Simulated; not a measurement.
# The cost of calculations on C6H21In3O3

C6H21In3O3 has 33 atoms, and is taken here with a charge of +1 and with spin multiplicity 2. A run at the PBE0-D4/def2-SVP level (309 basis functions) finished in 43 s, on 4 threads of an Arm Neoverse V2. Every run below took under a minute.

Neighbour distances: In–O 2.17 Å, In–C 2.15 to 2.16 Å, O–H 0.96 Å, C–H 1.10 Å. Single points, computed with an electronic-structure code. Settings: def2-SVP (309 functions); unrestricted; no search from other starts; core potential. Hardware for each run: 4 threads of an Arm Neoverse V2.

| Method | Energy (hartree) | Wall time | Notes |
| --- | --- | --- | --- |
| PBE-D4 | −1036.26627 | 20 s | started from an earlier run |
| PBE0-D4 | −1036.30279 | 43 s |  |

No cost ratio is given, since the runs differ in settings.

The PBE0-D4 run was launched with `dft run in.yaml --threads 4 --pin off --events-out ev --progress --plain --max-ram 6963MiB`.

Each time is the wall time of a single run on a host shared with other jobs, which makes it rough. The times of the program are those of a development build of December 2026. Results belong to these settings; their convergence is not shown here.
